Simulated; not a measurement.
# Timings for CHOSi: PBE, CCSD(T) and more

CHOSi has 4 atoms, and is taken here as neutral and with spin multiplicity 6, which need not be its ground state. A run at the CCSD(T)/def2-QZVPP level (214 basis functions) finished in 38 s, on 4 threads of an Arm Neoverse V2.

Neighbour distances: Si–O 1.70 Å, C–O 1.27 Å, Si–H 1.50 Å. Single points, computed with an electronic-structure code.

| Method | Basis | Energy (hartree) | Correlation energy (hartree) | Wall time | Hardware | Notes |
| --- | --- | --- | --- | --- | --- | --- |
| PBE | cc-pVDZ (51 functions) | −402.77748 | – | 1.3 s | 1 thread, Arm Neoverse V2 | unrestricted |
| r²SCAN | cc-pVDZ (51 functions) | −402.98788 | – | 3.0 s | 1 thread, Arm Neoverse V2 | unrestricted |
| HF | cc-pVDZ (51 functions) | −401.98573 | – | 0.57 s | 1 thread, Arm Neoverse V2 | unrestricted |
| B3LYP | cc-pVDZ (51 functions) | −403.06634 | – | 1.5 s | 1 thread, Arm Neoverse V2 | unrestricted |
| PBE0 | cc-pVDZ (51 functions) | −402.81247 | – | 1.7 s | 1 thread, Arm Neoverse V2 | unrestricted |
| ωB97M-V | cc-pVDZ (51 functions) | −402.98603 | – | 7.5 s | 1 thread, Arm Neoverse V2 | unrestricted |
| PBE-QIDH | cc-pVDZ (51 functions) | −402.67519 | – | 2.1 s | 1 thread, Arm Neoverse V2 | 7 frozen orbitals; unrestricted |
| MP2 | cc-pVDZ (51 functions) | −402.27298 | −0.28723 | 2.4 s | 1 thread, Arm Neoverse V2 | 7 frozen orbitals; unrestricted; also forces |
| RPA@PBE | cc-pVDZ (51 functions) | −402.45499 | −0.50279 | 1.8 s | 1 thread, Arm Neoverse V2 | 7 frozen orbitals; unrestricted |
| MRCISD+Q(13,11) | cc-pVDZ (51 functions) | −402.30355 | – | 16 s | 1 thread, Arm Neoverse V2 | frozen core; restricted open-shell |
| CCSD(T) | cc-pVDZ (51 functions) | −402.30601 | −0.32027 | 1.6 s | 1 thread, Arm Neoverse V2 | 7 frozen orbitals; unrestricted |
| CCSD(T) | cc-pVTZ (108 functions) | −402.44665 | −0.40664 | 12 s | 1 × NVIDIA H100 + 2 threads, AMD EPYC 7R13 (Zen 3) | 7 frozen orbitals; unrestricted; also forces |
| CCSD(T) | def2-QZVPP (214 functions) | −402.49219 | −0.43470 | 38 s | 4 threads, Arm Neoverse V2 | 7 frozen orbitals; unrestricted |
| CCSDT(Q) | cc-pVDZ (51 functions) | −402.30763 | −0.32189 | 61 s | 1 thread, Arm Neoverse V2 | 7 frozen orbitals; unrestricted |

No ratio to PBE/cc-pVDZ is drawn for the higher levels, because of different hardware or settings or searches for a lower state. CCSDT(Q)/cc-pVDZ lies 1.62 millihartree below CCSD(T)/cc-pVDZ.

The CCSD(T)/def2-QZVPP run was launched with `dft run in.yaml --threads 4 --pin off --events-out ev --progress --plain --max-ram 9574MiB`.

Each time is the wall time of a single run on a host shared with other jobs, which makes it rough. Other jobs may have used the GPU too. The program was a development build of December 2026, and later builds may differ in speed. Unless noted, its times include a search for a lower state from other starts. The results hold for the settings shown, and need not be converged.
